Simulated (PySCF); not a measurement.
What LDA and PBE0 cost for CH4CuN

CH4CuN has 7 atoms, and is taken here as neutral and with spin multiplicity 1. A run at the PBE0-D3(BJ)/ma-def2-TZVP level (143 basis functions) took 6.0 s in PySCF, on 1 thread of an Arm Neoverse N1. Every run below took under a minute.

Neighbour distances: Cu–C 1.91 Å, C–N 1.44 Å, N–H 1.01 to 1.02 Å, C–H 1.10 to 1.11 Å. Single points, computed with PySCF 2.14.0 (with in-house routines). Settings: ma-def2-TZVP (143 functions); density fitting. Hardware for each run: 1 thread of an Arm Neoverse N1.

Method            Energy (hartree)  HOMO–LUMO gap (eV)  Dipole (D)  Wall time
LDA               −1732.21770       2.06                0.81        15 s
M06-L             −1735.71625       2.45                0.88        25 s
HF                −1733.55325       7.69                2.93        2.1 s
CAM-B3LYP-D3(BJ)  −1735.84289       5.83                1.33        7.9 s
PBE0-D3(BJ)       −1735.43042       3.78                1.15        6.0 s
ωB97X-D3(BJ)      −1735.78712       7.55                1.71        7.1 s

At the same numerical settings on the same kind of machine, PBE0-D3(BJ) took about 0.41 times as long as LDA. A ratio under one can come from fewer iterations or a quieter host. No ratio to LDA is drawn for M06-L, since the runs differ in settings.

Each time is the wall time of a single run on a host shared with other jobs, which makes it rough. Results belong to these settings; their convergence is not shown here.
